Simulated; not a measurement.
# SiF3 at 9 levels of theory: results, times and hardware

SiF3 has 4 atoms, and is taken here as neutral and with spin multiplicity 4, which need not be its ground state. A run at the RPA@PBE/cc-pVDZ level (60 basis functions) finished in 15 s, on 1 thread of an AMD EPYC 7R13 (Zen 3). Every run below took under a minute.

Neighbour distances: Si–F 1.58 Å. Single points, computed with an electronic-structure code. Settings: cc-pVDZ (60 functions); unrestricted. Each run used 1 thread of an AMD EPYC 7R13 (Zen 3).

| Method | Energy (hartree) | Correlation energy (hartree) | Wall time | Notes |
| --- | --- | --- | --- | --- |
| LDA | −585.67223 | – | 7.0 s |  |
| PBE | −588.31075 | – | 12 s |  |
| r²SCAN | −588.58487 | – | 27 s |  |
| HF | −586.94763 | – | 6.5 s |  |
| B3LYP | −588.72775 | – | 13 s |  |
| PBE0 | −588.30773 | – | 12 s |  |
| ωB97M-V | −588.60387 | – | 47 s |  |
| B2PLYP | −588.35719 | – | 17 s | 8 frozen orbitals |
| RPA@PBE | −587.86558 | −1.02541 | 15 s | 8 frozen orbitals |

No ratio to PBE is drawn for the higher levels, because of searches for a lower state.

The RPA@PBE run was launched with `dft run in.yaml --threads 1 --pin off --events-out ev --progress --plain --max-ram 4096MiB --backend cpu`.

Times are wall-clock times, each measured once on a host shared with other jobs, which makes it rough. The program was a development build of December 2026, and later builds may differ in speed. Unless noted, its times include a search for a lower state from other starts. Results belong to these settings; their convergence is not shown here.
